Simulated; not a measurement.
# What PBE and CCSD(T) cost for BSiHCl3F

BSiHCl3F (SMILES FB[Si](Cl)(Cl)Cl) has 7 atoms, and is taken here as neutral and with spin multiplicity 1. A run at the CCSD(T)/cc-pVDZ level (105 basis functions) took 26 s, on 1 thread of an Intel Xeon 6975P-C (Granite Rapids). Every run below took under a minute.

Neighbour distances: Si–Cl 2.04 Å, B–Si 2.03 Å, B–F 1.31 Å, B–H 1.20 Å. Single points, computed with an electronic-structure code. Settings: cc-pVDZ (105 functions). Hardware for each run: 1 thread of an Intel Xeon 6975P-C (Granite Rapids).

| Method | Energy (hartree) | Correlation energy (hartree) | HOMO–LUMO gap (eV) | Wall time | Notes |
| --- | --- | --- | --- | --- | --- |
| PBE | −1794.73386 | – | 3.90 | 6.3 s |  |
| SVWN5 | −1789.06983 | – | 3.73 | 4.5 s |  |
| r²SCAN | −1795.41541 | – | 4.51 | 13 s |  |
| HF | −1792.34667 | – | 13.08 | 4.2 s |  |
| B3LYP | −1795.64474 | – | 5.81 | 7.8 s |  |
| BHLYP | −1795.54461 | – | 8.55 | 9.3 s |  |
| CAM-B3LYP | −1795.58730 | – | 8.73 | 9.3 s |  |
| MP2 | −1793.09774 | −0.75107 | – | 4.8 s | 22 frozen orbitals |
| CCSD(T) | −1793.16594 | −0.81927 | – | 26 s | 22 frozen orbitals |

On like hardware and at like settings, r²SCAN took about 2.0 times as long as PBE, B3LYP about 1.2 times and MP2 about 0.76 times. A ratio under one can come from fewer iterations or a quieter host. No ratio to PBE is drawn for CCSD(T), since the runs differ in settings. MP2 gives 92 % of the correlation energy of CCSD(T).

The CCSD(T) run was launched with `dft run input.yaml --threads 1 --pin off --max-ram 2610MiB --events-out events.jsonl --progress --plain --runs-dir runs`.

Each time is the wall time of a single run on a shared host, where other jobs can slow it. The program was a development build of December 2026, and later builds may differ in speed. Unless noted, its times include a search for a lower state from other starts. Results belong to these settings; their convergence is not shown here.
